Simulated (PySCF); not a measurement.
# C2H7In: results and run times by method

C2H7In (SMILES C[CH2][InH2]) has 10 atoms, and is taken here as neutral and with spin multiplicity 3, which need not be its ground state. A run at the CCSD(T)/def2-SVP level (89 basis functions) needed 2.3 min in PySCF, on 1 thread of an Intel Xeon 6975P-C (Granite Rapids). Every run below took under five minutes.

Neighbour distances: In–C 2.17 Å, C–C 1.52 Å, In–H 1.73 Å, C–H 1.09 to 1.10 Å. Single points, computed with PySCF 2.14.0. Settings: unrestricted.

| Method | Basis | Energy (hartree) | Correlation energy (hartree) | Dipole (D) | Wall time | Hardware | Notes |
| --- | --- | --- | --- | --- | --- | --- | --- |
| revPBE | def2-SVP (89 functions) | −270.33447 | – | 4.42 | 39 s | 1 thread, Intel Xeon 6975P-C (Granite Rapids) | core potential |
| TPSS | def2-SVP (89 functions) | −270.25322 | – | 4.52 | 77 s | 1 thread, Intel Xeon 6975P-C (Granite Rapids) | core potential |
| r²SCAN | def2-SVP (89 functions) | −270.32606 | – | 4.63 | 69 s | 1 thread, Intel Xeon 6975P-C (Granite Rapids) | core potential |
| HF | 3-21G (63 functions) | −5793.91901 | – | 6.20 | 1.1 s | 1 thread, Intel Xeon 6975P-C (Granite Rapids) |  |
| B3LYP | def2-SVP (89 functions) | −270.37700 | – | 4.59 | 33 s | 1 thread, Intel Xeon 6975P-C (Granite Rapids) | core potential |
| CAM-B3LYP | def2-SVP (89 functions) | −270.22259 | – | 4.81 | 45 s | 1 thread, Intel Xeon 6975P-C (Granite Rapids) | core potential |
| PBE0 | def2-SVP (89 functions) | −270.20218 | – | 4.68 | 35 s | 1 thread, Intel Xeon 6975P-C (Granite Rapids) | core potential |
| B2PLYP | def2-SVP (89 functions) | −269.91479 | – | – | 38 s | 1 thread, Intel Xeon 6975P-C (Granite Rapids) | 6 frozen orbitals; core potential |
| MP2 | def2-SVP (89 functions) | −269.15643 | −0.38441 | – | 3.6 s | 1 thread, Arm Neoverse V2 | 3 frozen orbitals; core potential |
| CCSD(T) | def2-SVP (89 functions) | −269.21187 | −0.43986 | – | 2.3 min | 1 thread, Intel Xeon 6975P-C (Granite Rapids) | 6 frozen orbitals; core potential |

With matching settings and hardware, PBE0/def2-SVP took about 0.89 times as long as revPBE/def2-SVP, B2PLYP/def2-SVP about as long and CCSD(T)/def2-SVP about 3.5 times. A ratio under one can come from fewer iterations or a quieter host. No ratio to revPBE/def2-SVP is drawn for MP2/def2-SVP, since the runs differ in hardware and settings.

The CCSD(T)/def2-SVP run was launched with `OMP_NUM_THREADS=1 python job.py`.

Times are wall-clock times, each measured once on a shared host, where other jobs can slow it. The results hold for the settings shown, and need not be converged.
